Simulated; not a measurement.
# How long does r²SCAN take for LiMg2Zn?

The system is a crystal of composition LiMg2Zn. A relaxation of cell and atoms at the r²SCAN level (4 atoms, 12×12×12 k mesh) needed 38 s, on 1 thread of an AMD EPYC 7B13 (Zen 3).

Starting cell: 4 atoms, space group Fm-3m, edges of 4.640 Å, angles of 60°, 17.66 Å³ per atom. Relaxations of cell and atoms, run with an electronic-structure code. Settings: a 12×12×12 k mesh; no spin polarisation.

| Method | Basis | Relaxed volume (Å³/atom) | Gap (eV) | Wall time | Hardware |
| --- | --- | --- | --- | --- | --- |
| PBE | PAW, 420 eV | 18.22 | none | 20 s | 1 thread, Intel Xeon Platinum 8488C (Sapphire Rapids) |
| r²SCAN | PAW, 500 eV | 17.82 | none | 38 s | 1 thread, AMD EPYC 7B13 (Zen 3) |

No ratio is drawn from the two times, since the runs differ in hardware and settings.

The r²SCAN run was launched with `dft run input.yaml --threads 1 --pin off --max-ram 2560MiB --backend cpu --events-out ev --progress --plain --runs-dir out`.

Each time is the wall time of a single run on a host shared with other jobs, which makes it rough. The program was a development build of December 2026, and later builds may differ in speed. The results hold for the settings shown, and need not be converged.
